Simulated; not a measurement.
Si2Cl3F4: results and run times by method

Si2Cl3F4 has 9 atoms, and is taken here as neutral and with spin multiplicity 2. A run at the CCSD(T)/def2-TZVPP level (334 basis functions) took 39 s, on one NVIDIA H100 GPU and 4 threads of an AMD EPYC 7R13 (Zen 3). Every run below took under a minute.

Neighbour distances: Si–Cl 2.03 to 2.05 Å, Si–Si 2.57 Å, Si–F 1.57 to 1.89 Å. The geometry comes from a search for a transition state. Single points, run with an electronic-structure code. Settings: unrestricted.

Method     Basis                       Energy (hartree)  Correlation energy (hartree)  Wall time  Hardware                                            Notes
LDA        def2-TZVPP (334 functions)  −2350.28252       –                             3.2 s      1 × NVIDIA H100 + 4 threads, AMD EPYC 7R13 (Zen 3)
PBE-D4     def2-TZVPP (334 functions)  −2358.32681       –                             5.5 s      1 × NVIDIA H100 + 4 threads, AMD EPYC 7R13 (Zen 3)
B97M-V     def2-TZVPP (334 functions)  −2358.89744       –                             5.5 s      1 × NVIDIA H100 + 4 threads, AMD EPYC 7R13 (Zen 3)
r²SCAN-D4  def2-TZVPP (334 functions)  −2359.26026       –                             4.9 s      1 × NVIDIA H100 + 4 threads, AMD EPYC 7R13 (Zen 3)
HF         STO-3G (65 functions)       −2327.24354       –                             2.1 s      4 threads, AMD EPYC 7R13 (Zen 3)
B3LYP-D4   def2-TZVPP (334 functions)  −2359.63557       –                             4.4 s      1 × NVIDIA H100 + 4 threads, AMD EPYC 7R13 (Zen 3)
PBE0-D4    def2-TZVPP (334 functions)  −2358.48265       –                             3.3 s      1 × NVIDIA H100 + 4 threads, AMD EPYC 7R13 (Zen 3)
ωB97M-V    def2-TZVPP (334 functions)  −2359.36185       –                             5.0 s      1 × NVIDIA H100 + 4 threads, AMD EPYC 7R13 (Zen 3)
B2PLYP     def2-TZVPP (334 functions)  −2358.71290       –                             5.5 s      1 × NVIDIA H100 + 4 threads, AMD EPYC 7R13 (Zen 3)  29 frozen orbitals
MP2        def2-QZVPP (578 functions)  −2356.73943       −1.96592                      4.7 s      1 × NVIDIA H100 + 4 threads, AMD EPYC 7R13 (Zen 3)  29 frozen orbitals
RPA@PBE    def2-TZVPP (334 functions)  −2357.32581       −2.75822                      4.5 s      1 × NVIDIA H100 + 4 threads, AMD EPYC 7R13 (Zen 3)  29 frozen orbitals
CCSD(T)    def2-TZVPP (334 functions)  −2356.59667       −1.90015                      39 s       1 × NVIDIA H100 + 4 threads, AMD EPYC 7R13 (Zen 3)  29 frozen orbitals

No ratio to PBE-D4/def2-TZVPP is drawn for the higher levels, because of different settings or searches for a lower state. A busy host probably lengthened the runs of PBE-D4/def2-TZVPP and HF/STO-3G.

The CCSD(T)/def2-TZVPP run was launched with:
    dft run in.yaml --threads 4 --pin off --events-out ev --progress --plain --max-ram 41984MiB --backend cuda --devices 0, --max-vram 37GiB

Times are wall-clock times, each measured once on a shared host, where other jobs can slow it. Other jobs may have used the GPU too. The program was a development build of December 2026, and later builds may differ in speed. Unless noted, its times include a search for a lower state from other starts. Results belong to these settings; their convergence is not shown here.
